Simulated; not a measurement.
# C4H5: results and run times by method

C4H5 has 9 atoms, and is taken here with a charge of −1 and with spin multiplicity 1. A run at the CCSD(T)/def2-TZVPPD level (233 basis functions) needed 7.9 min, on 2 threads of an Arm Neoverse V2.

Neighbour distances: C–C 1.33 to 1.54 Å, C–H 1.09 to 1.11 Å. Single points, run with an electronic-structure code. Settings: def2-TZVPPD (233 functions). Each run used 2 threads of an Arm Neoverse V2.
- PBE-D4: 2.5 s; energy −155.16038 hartree
- r²SCAN-D4: 4.9 s; energy −155.26528 hartree
- B3LYP-D4: 3.4 s; energy −155.38062 hartree
- PBE0-D4: 3.1 s; energy −155.17317 hartree, HOMO–LUMO gap 3.27 eV
- ωB97M-V: 12 s; energy −155.28601 hartree
- CCSD(T) (4 frozen orbitals): 7.9 min; energy −155.01193 hartree, correlation energy −0.73442 hartree

At the same numerical settings on the same kind of machine, r²SCAN-D4 took about 2.0 times as long as PBE-D4, ωB97M-V about 4.6 times and CCSD(T) about 190 times. The highest filled level lies above zero in at least one run, where the extra charge is then held only by the finite basis.

The CCSD(T) run was launched with `dft run in.yaml --threads 2 --pin off --events-out ev --progress --plain --max-ram 4352MiB`.

Each time is the wall time of a single run on a host shared with other jobs, which makes it rough. The program was a development build of December 2026, and later builds may differ in speed. Unless noted, its times include a search for a lower state from other starts. The results hold for the settings shown, and need not be converged.
